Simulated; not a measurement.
# PdHO at 9 levels of theory: results, times and hardware

PdHO has 3 atoms, and is taken here with a charge of +1 and with spin multiplicity 1. A run at the CCSDT(Q)/def2-SVP level (50 basis functions) needed 16 s, on one NVIDIA H100 GPU and 2 threads of an AMD EPYC 7R13 (Zen 3). Every run below took under a minute.

Neighbour distances: Pd–O 1.93 Å, O–H 0.96 Å. Single points, run with an electronic-structure code. Settings: def2-SVP (50 functions); core potential.

| Method | Energy (hartree) | Correlation energy (hartree) | Wall time | Hardware | Notes |
| --- | --- | --- | --- | --- | --- |
| PBE | −203.20707 | – | 22 s | 1 thread, AMD EPYC 7R13 (Zen 3) | unrestricted |
| r²SCAN | −203.26897 | – | 34 s | 1 thread, AMD EPYC 7R13 (Zen 3) | unrestricted; also forces |
| HF | −202.10783 | – | 3.0 s | 1 thread, AMD EPYC 7R13 (Zen 3) | unrestricted |
| B3LYP | −203.30615 | – | 15 s | 1 thread, AMD EPYC 7R13 (Zen 3) | unrestricted |
| ωB97M-V | −203.15736 | – | 52 s | 1 thread, AMD EPYC 7R13 (Zen 3) | unrestricted; also forces |
| ωB97X-V | −203.19742 | – | 46 s | 1 thread, AMD EPYC 7R13 (Zen 3) | unrestricted |
| B2PLYP | −202.97440 | – | 15 s | 1 thread, AMD EPYC 7R13 (Zen 3) | 5 frozen orbitals; unrestricted |
| RPA@PBE | −202.62081 | −0.61109 | 28 s | 1 thread, AMD EPYC 7R13 (Zen 3) | 5 frozen orbitals; unrestricted |
| CCSDT(Q) | −202.47686 | −0.44186 | 16 s | 1 × NVIDIA H100 + 2 threads, AMD EPYC 7R13 (Zen 3) | 5 frozen orbitals |

No ratio to PBE is drawn for the higher levels, because of different hardware or settings or searches for a lower state. ⟨S²⟩ of the unrestricted determinant reaches 1.01, against 0.00 for a pure spin state. The T1 diagnostic reaches 0.049, so coupled cluster is less dependable here than usual.

The CCSDT(Q) run was launched with `dft run in.yaml --threads 2 --pin off --events-out ev --progress --plain --max-ram 16896MiB --backend cuda --devices 0, --max-vram 18GiB`.

Times are wall-clock times, each measured once on a host shared with other jobs, which makes it rough. Other jobs may have used the GPU too. The program was a development build of December 2026, and later builds may differ in speed. Unless noted, its times include a search for a lower state from other starts. Results belong to these settings; their convergence is not shown here.
